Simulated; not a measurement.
# C2H7AlO: results and run times by method

C2H7AlO has 11 atoms, and is taken here with a charge of +1 and with spin multiplicity 2. A run at the PBE0-D4/def2-TZVP level (172 basis functions) needed 3.9 s, on 2 threads of an AMD EPYC 7R13 (Zen 3), building on an earlier run. Every run below took under ten seconds.

Neighbour distances include: Al–O 1.69 Å, C–O 1.39 Å, C–C 1.53 Å, Al–H 1.60 Å. Single points, computed with an electronic-structure code. Settings: def2-TZVP (172 functions); unrestricted; no search from other starts; started from an earlier run. Each one ran with 2 threads of an AMD EPYC 7R13 (Zen 3).

| Method | Energy (hartree) | Wall time |
| --- | --- | --- |
| PBE-D4 | −397.50070 | 2.9 s |
| r²SCAN-D4 | −397.71104 | 6.5 s |
| PBE0-D4 | −397.52434 | 3.9 s |

No ratio to PBE-D4 is drawn for r²SCAN-D4 or PBE0-D4, because of a start from an earlier run.

The PBE0-D4 run was launched with `dft run in.yaml --threads 2 --pin off --events-out ev --progress --plain --max-ram 31744MiB --backend cpu`.

Times are wall-clock times, each measured once on a shared host, where other jobs can slow it. The program was a development build of December 2026, and later builds may differ in speed. Results belong to these settings; their convergence is not shown here.
